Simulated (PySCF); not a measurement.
# Timings for CH2OTm: TPSS and CAM-B3LYP

CH2OTm has 5 atoms, and is taken here with a charge of +3 and with spin multiplicity 1. A run at the CAM-B3LYP level (71 basis functions) finished in 4.4 s in PySCF, on 2 threads of an Arm Neoverse N1, building on an earlier run. Every run below took under ten seconds.

Neighbour distances: Tm–O 2.03 Å, Tm–C 3.30 Å, C–O 1.27 Å, C–H 1.11 Å. Single points with forces, run with PySCF 2.14.0. Settings: Tm lcecp-1-SVP with ECP58, O def2-SVP, C def2-SVP, H def2-SVP (71 functions); density fitting; 12 f electrons in the core, outside the multiplicity; started from an earlier run. Each run used 2 threads of an Arm Neoverse N1.

| Method | Energy (hartree) | HOMO–LUMO gap (eV) | Wall time |
| --- | --- | --- | --- |
| TPSS | −151.94758 | 3.78 | 5.7 s |
| CAM-B3LYP | −151.84262 | 8.11 | 4.4 s |

No cost ratio is given, because of a start from an earlier run.

The CAM-B3LYP run was launched with `OMP_NUM_THREADS=2 python run.py`.

Times are wall-clock times, each measured once on a host shared with other jobs, which makes it rough. Results belong to these settings; their convergence is not shown here.
